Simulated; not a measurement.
# C2H5Al2: results and run times by method

C2H5Al2 (SMILES [AlH][CH][CH][AlH2]) has 9 atoms, and is taken here as neutral and with spin multiplicity 2. A run at the r²SCAN-D4/def2-SVP level (89 basis functions) took 3.3 s, on 2 threads of an Arm Neoverse V2.

Neighbour distances: Al–C 1.98 to 2.00 Å, C–C 1.35 Å, Al–H 1.55 to 1.59 Å, C–H 1.09 to 1.10 Å. Single points, run with an electronic-structure code. Settings: unrestricted. Each one ran with 2 threads of an Arm Neoverse V2.

| Method | Basis | Energy (hartree) | Wall time | Notes |
| --- | --- | --- | --- | --- |
| r²SCAN-D4 | def2-SVP (89 functions) | −563.65649 | 3.3 s | no search from other starts |
| HF | STO-3G (33 functions) | −555.62078 | 0.20 s |  |

No ratio is drawn from the two times, since the runs differ in settings. ⟨S²⟩ of the unrestricted determinant reaches 1.06, against 0.75 for a pure spin state.

The r²SCAN-D4/def2-SVP run was launched with `dft run input.yaml --threads 2 --pin off --max-ram 4350MiB --events-out events.jsonl --progress --plain --runs-dir runs`.

Times are wall-clock times, each measured once on a host shared with other jobs, which makes it rough. The times of the program are those of a development build of December 2026. Unless noted, its times include a search for a lower state from other starts. The results hold for the settings shown, and need not be converged.
